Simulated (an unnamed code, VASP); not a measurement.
# Timings for KTi2P3O12: PBE and r²SCAN

The system is a periodic cell of composition KTi2P3O12. A run at the r²SCAN level (36 atoms, 3×3×3 k mesh) took 2.7 min in the unnamed code, on 1 thread of an Arm Neoverse V1.

Cell: 36 atoms, space group R-3c, edges of 9.202 Å, angles of 55°, 13.51 Å³ per atom. Single points with forces, stress, populations, fields on a grid and field gradients, computed with the unnamed code. Settings: a 3×3×3 k mesh; no spin polarisation. Each one ran with 1 thread of an Arm Neoverse V1.
- PBE (plane waves to 420 eV with PAW): 82 s; gap 2.61 eV, pressure 0.3 GPa, largest force 0.167 eV/Å
- r²SCAN (plane waves to 500 eV with PAW): 2.7 min; gap 2.95 eV, pressure −4.7 GPa, largest force 0.319 eV/Å

No cost ratio is given, since the runs differ in settings.

The cell is the same as above. Single point with forces, stress and field gradients, computed with VASP 6.6.1. Settings: plane waves to 580 eV with PAW (K_sv, O, P, Ti_sv); a 3×3×3 k mesh; no spin polarisation. r²SCAN result: gap 2.98 eV, pressure −5.3 GPa, largest force 0.486 eV/Å.

The r²SCAN (unnamed code) run was launched with `dft run input.yaml --threads 1 --pin off --max-ram 2560MiB --backend cpu --events-out ev --progress --plain --runs-dir out`.

Times are wall-clock times, each measured once on a host shared with other jobs, which makes it rough. The times of the unnamed code are those of a development build of December 2026. Gaps are read on the k mesh, which can miss the band edges. The results hold for the settings shown, and need not be converged.
